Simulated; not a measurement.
# Timings for C2H5AlFGa: r²SCAN, CCSD(T) and more

C2H5AlFGa has 10 atoms, and is taken here as neutral and with spin multiplicity 1. A run at the CCSD(T)/def2-SVP level (117 basis functions) took 12 s, on 2 threads of an Arm Neoverse V2. Every run below took under a minute.

Neighbour distances include: Ga–C 2.08 Å, Al–F 1.68 Å, Al–C 1.92 Å, C–C 1.54 Å. Single points, computed with an electronic-structure code. Hardware for each run: 2 threads of an Arm Neoverse V2.

| Method | Basis | Energy (hartree) | Correlation energy (hartree) | HOMO–LUMO gap (eV) | Dipole (D) | Wall time | Notes |
| --- | --- | --- | --- | --- | --- | --- | --- |
| PBE0 | def2-TZVPD (256 functions) | −2345.92492 | – | 4.12 | 2.24 | 10 s | also forces |
| MP2 | def2-TZVPP (253 functions) | −2344.27503 | −0.88215 | – | – | 6.9 s | 17 frozen orbitals |
| CCSD(T) | def2-SVP (117 functions) | −2343.62859 | −0.78295 | – | – | 12 s | 17 frozen orbitals |

No ratio to PBE0/def2-TZVPD is drawn for MP2/def2-TZVPP or CCSD(T)/def2-SVP, since the runs differ in settings.

Another geometry was used too. Neighbour distances include: Ga–C 2.17 Å, Al–F 1.66 Å, Al–C 1.98 Å, C–C 1.56 Å. Single point, computed with an electronic-structure code. Settings: def2-SVP (117 functions); no search from other starts. r²SCAN-D4 took 2.1 s on 2 threads of an Arm Neoverse V2. Result: energy −2345.80292 hartree.

The CCSD(T)/def2-SVP run was launched with `dft run input.yaml --threads 2 --pin off --max-ram 4350MiB --events-out events.jsonl --progress --plain --runs-dir runs`.

Each time is the wall time of a single run on a shared host, where other jobs can slow it. The times of the program are those of a development build of December 2026. Unless noted, its times include a search for a lower state from other starts. Results belong to these settings; their convergence is not shown here.
